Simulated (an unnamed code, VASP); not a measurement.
# Timings for NbPd2P3: r²SCAN

The system is a crystal of composition NbPd2P3. A relaxation of cell and atoms at the r²SCAN+rVV10 level (6 atoms, 6×6×6 k mesh) took 4.7 min in the unnamed code, on 2 threads of an AMD EPYC 7R13 (Zen 3).

Starting cell: 6 atoms, space group Imm2, edges of 4.961 Å, angles of 120°, 114.4° and 95°, 14.90 Å³ per atom. Relaxation of cell and atoms, computed with the unnamed code. Further output: fields on a grid. Settings: plane waves to 500 eV with PAW; a 6×6×6 k mesh; no spin polarisation. r²SCAN+rVV10 took 4.7 min on 2 threads of an AMD EPYC 7R13 (Zen 3). Result: relaxed volume 16.17 Å³/atom, no gap.

The cell is the same as at the start above. Single point with forces, stress and fields on a grid, computed with VASP 6.6.1. Settings: plane waves to 500 eV with PAW (Nb_sv, P, Pd); a 6×6×6 k mesh; no spin polarisation; PBEsol. Result: no gap, pressure 0.0 GPa, largest force 0.013 eV/Å.

The r²SCAN+rVV10 run was launched with `dft run input.yaml --threads 2 --pin off --max-ram 20275MiB --backend cpu --events-out ev --progress --plain --runs-dir out`.

Times are wall-clock times, each measured once on a shared host, where other jobs can slow it. The times of the unnamed code are those of a development build of December 2026. The results hold for the settings shown, and need not be converged.
